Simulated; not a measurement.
# C7H5Br at 2 levels of theory: results, times and hardware

C7H5Br (SMILES C#CC1C=CC=C1Br) has 13 atoms, and is taken here as neutral and with spin multiplicity 1. A run at the r²SCAN-D4/def2-SVP level (155 basis functions) took 3.9 s, on 2 threads of an Arm Neoverse V2. Every run below took under ten seconds.

Neighbour distances: C–Br 1.88 Å, C–C 1.20 to 1.51 Å, C–H 1.05 to 1.10 Å. Single points, run with an electronic-structure code. Each run used 2 threads of an Arm Neoverse V2.
- r²SCAN-D4 (def2-SVP, 155 functions; no search from other starts): 3.9 s; energy −2843.11220 hartree, HOMO–LUMO gap 3.71 eV
- HF (STO-3G, 58 functions): 0.40 s; energy −2809.26848 hartree

No ratio is drawn from the two times, since the runs differ in settings.

The r²SCAN-D4/def2-SVP run was launched with `dft run input.yaml --threads 2 --pin off --max-ram 5220MiB --events-out events.jsonl --progress --plain --runs-dir runs`.

Times are wall-clock times, each measured once on a shared host, where other jobs can slow it. The times of the program are those of a development build of December 2026. Unless noted, its times include a search for a lower state from other starts. The results hold for the settings shown, and need not be converged.
